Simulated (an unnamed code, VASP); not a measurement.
# In5Ga5As10 at 3 levels of theory: results, times and hardware

The system is an interface cell of composition In5Ga5As10. A run at the HSE06 level (20 atoms, 4×4×1 k mesh) finished in 46 s in the unnamed code, on one NVIDIA H100 GPU and 4 threads of an AMD EPYC 7R13 (Zen 3).

Cell: 20 atoms, edges of 4.304, 4.304 and 28.286 Å, angles of 90°. Single points with forces, populations and analysis of states, run with the unnamed code. Settings: a 4×4×1 k mesh; no spin polarisation. Hardware for each run: one NVIDIA H100 GPU and 4 threads of an AMD EPYC 7R13 (Zen 3).

| Method | Basis | Gap (eV) | Largest force (eV/Å) | Wall time | Notes |
| --- | --- | --- | --- | --- | --- |
| r²SCAN | PAW, 500 eV | 0.02 | 0.037 | 6.1 s |  |
| HSE06 | PAW, 420 eV | 0.31 | 0.015 | 46 s | also fields on a grid |

No cost ratio is given, since the runs differ in settings.

The cell is the same as above. Single points with forces and stress, computed with VASP 6.6.1. Settings: no spin polarisation.

| Method | Basis | k mesh | Gap (eV) | Largest force (eV/Å) | Hardware | Notes |
| --- | --- | --- | --- | --- | --- | --- |
| PBEsol | PAW (As, Ga_d, In_d), 400 eV | 6×6×1 | 0.22 | 0.009 | 1 MPI rank, AMD EPYC (Zen 5) |  |
| r²SCAN | PAW (As, Ga_d, In_d), 440 eV | 4×4×1 | none | 0.031 | 1 MPI rank, Intel Xeon | also fields on a grid |

r²SCAN includes a first step with PBE.

The HSE06 run was launched with `dft run in.yaml --threads 4 --pin off --max-ram 42750MiB --runs-dir r --events-out ev --progress --plain --backend cuda --devices 0, --max-vram 37GiB`.

Times are wall-clock times, each measured once on a shared host, where other jobs can slow it. Other jobs may have used the GPU too. The unnamed code was a development build of December 2026, and later builds may differ in speed. Gaps lie between the cell's highest filled and lowest empty level on the k mesh. The results hold for the settings shown, and need not be converged.
